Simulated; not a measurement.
# The cost of calculations on C3H6N2

C3H6N2 (SMILES C=NC(C)=N) has 11 atoms, and is taken here as neutral and with spin multiplicity 1. A run at the CCSD(T)/def2-TZVPP level (239 basis functions) finished in 32 s, on 4 threads of an Intel Xeon 6975P-C (Granite Rapids). Every run below took under a minute.

Neighbour distances: C–N 1.26 to 1.40 Å, C–C 1.49 Å, N–H 1.02 Å, C–H 1.09 to 1.10 Å. Single points, run with an electronic-structure code. Each run used 4 threads of an Intel Xeon 6975P-C (Granite Rapids).

| Method | Basis | Energy (hartree) | Correlation energy (hartree) | HOMO–LUMO gap (eV) | Dipole (D) | Wall time | Notes |
| --- | --- | --- | --- | --- | --- | --- | --- |
| PBE-D4 | def2-TZVPP (239 functions) | −227.20782 | – | 3.72 | 2.39 | 1.2 s | also forces |
| r²SCAN-D4 | def2-TZVPP (239 functions) | −227.35371 | – | 4.20 | 2.49 | 2.0 s | also forces |
| B3LYP-D4 | def2-TZVPP (239 functions) | −227.50475 | – | 5.78 | 2.55 | 2.1 s | also forces |
| PBE0-D4 | def2-TZVPP (239 functions) | −227.21925 | – | 6.27 | – | 1.2 s |  |
| ωB97X-V | def2-TZVPP (239 functions) | −227.41428 | – | 11.03 | – | 2.9 s |  |
| B2PLYP | def2-TZVPP (239 functions) | −227.29406 | – | – | – | 3.2 s | 5 frozen orbitals |
| MP2 | def2-QZVPP (465 functions) | −227.01082 | −0.95123 | – | – | 12 s | 5 frozen orbitals |
| CCSD(T) | def2-TZVPP (239 functions) | −227.01517 | −0.96596 | – | – | 32 s | 5 frozen orbitals |

With matching settings and hardware, r²SCAN-D4/def2-TZVPP took about 1.7 times as long as PBE-D4/def2-TZVPP, and B3LYP-D4/def2-TZVPP about 1.7 times. No ratio to PBE-D4/def2-TZVPP is drawn for the other higher levels, since the runs differ in settings.

The CCSD(T)/def2-TZVPP run was launched with `dft run in.yaml --threads 4 --pin off --events-out ev --progress --plain --max-ram 10444MiB`.

Times are wall-clock times, each measured once on a shared host, where other jobs can slow it. The program was a development build of December 2026, and later builds may differ in speed. Unless noted, its times include a search for a lower state from other starts. The results hold for the settings shown, and need not be converged.
